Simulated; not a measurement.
# C2GeO: results and run times by method

C2GeO (SMILES [C]1=[C]2[O][Ge]=12) has 4 atoms, and is taken here as neutral and with spin multiplicity 1. A run at the r²SCAN-D4/def2-SVP level (74 basis functions) needed 3.3 s, on 1 thread of an Arm Neoverse N1. Every run below took under ten seconds.

Neighbour distances: Ge–O 1.94 Å, Ge–C 1.98 to 2.19 Å, C–O 1.31 Å, C–C 1.28 Å. Single points, run with an electronic-structure code. Each one ran with 1 thread of an Arm Neoverse N1.
- r²SCAN-D4 (def2-SVP, 74 functions; no search from other starts): 3.3 s; energy −2227.82550 hartree
- HF (STO-3G, 33 functions): 0.36 s; energy −2200.18953 hartree

No ratio is drawn from the two times, since the runs differ in settings.

The r²SCAN-D4/def2-SVP run was launched with `dft run input.yaml --threads 1 --pin off --max-ram 2610MiB --events-out events.jsonl --progress --plain --runs-dir runs`.

Times are wall-clock times, each measured once on a shared host, where other jobs can slow it. The times of the program are those of a development build of December 2026. Unless noted, its times include a search for a lower state from other starts. Results belong to these settings; their convergence is not shown here.
